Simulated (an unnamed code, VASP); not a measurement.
# In3BiN2 at 2 levels of theory: results, times and hardware

The system is a crystal of composition In3BiN2. A run at the r²SCAN level (6 atoms, 6×6×6 k mesh) needed 64 s in the unnamed code, on 1 thread of an Arm Neoverse V1.

Starting cell: 6 atoms, space group Cmmm, edges of 6.693, 6.693 and 3.218 Å, angles of 90°, 90° and 125.8°, 19.47 Å³ per atom. Relaxation of cell and atoms, run with VASP 6.6.1. Settings: plane waves to 600 eV with PAW (Bi_d, In_d, N); a 6×6×10 k mesh; no spin polarisation; PBE. Result: relaxed volume 19.52 Å³/atom, no gap.

Another cell: 6 atoms, space group Cmmm, edges of 6.377, 6.377 and 6.359 Å, angles of 90°, 90° and 121.5°, 36.75 Å³ per atom. Single point with forces and stress, computed with the unnamed code. Settings: plane waves to 500 eV with PAW; a 6×6×6 k mesh; no spin polarisation. r²SCAN took 64 s on 1 thread of an Arm Neoverse V1. Result: no gap, pressure −1.2 GPa, largest force 1.290 eV/Å.

The forces show that the atoms are well away from equilibrium.

The r²SCAN run was launched with `dft run input.yaml --threads 1 --pin off --max-ram 2560MiB --backend cpu --events-out ev --progress --plain --runs-dir out`.

Each time is the wall time of a single run on a shared host, where other jobs can slow it. The times of the unnamed code are those of a development build of December 2026. Results belong to these settings; their convergence is not shown here.
